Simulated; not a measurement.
# In2SiH3F at 2 levels of theory: results, times and hardware

In2SiH3F has 7 atoms, and is taken here as neutral and with spin multiplicity 1. A run at the r²SCAN-D4/def2-SVP level (99 basis functions) took 8.1 s, on 1 thread of an Intel Xeon at 2.5 GHz (Skylake/Cascade Lake).

Neighbour distances: In–Si 3.00 Å, Si–F 1.66 Å, Si–H 1.49 Å. No bond of normal length joins InSiHF, In, H and H, which come within 2.44 Å. Single points, computed with an electronic-structure code. Hardware for each run: 1 thread of an Intel Xeon at 2.5 GHz (Skylake/Cascade Lake).

| Method | Basis | Energy (hartree) | HOMO–LUMO gap (eV) | Wall time | Notes |
| --- | --- | --- | --- | --- | --- |
| r²SCAN-D4 | def2-SVP (99 functions) | −771.28821 | 2.57 | 8.1 s | no search from other starts; core potential |
| HF | STO-3G (71 functions) | −11750.87955 | – | 5.7 s |  |

No ratio is drawn from the two times, since the runs differ in settings.

The r²SCAN-D4/def2-SVP run was launched with `dft run input.yaml --threads 1 --pin off --max-ram 2610MiB --events-out events.jsonl --progress --plain --runs-dir runs`.

Times are wall-clock times, each measured once on a shared host, where other jobs can slow it. The times of the program are those of a development build of December 2026. Unless noted, its times include a search for a lower state from other starts. The results hold for the settings shown, and need not be converged.
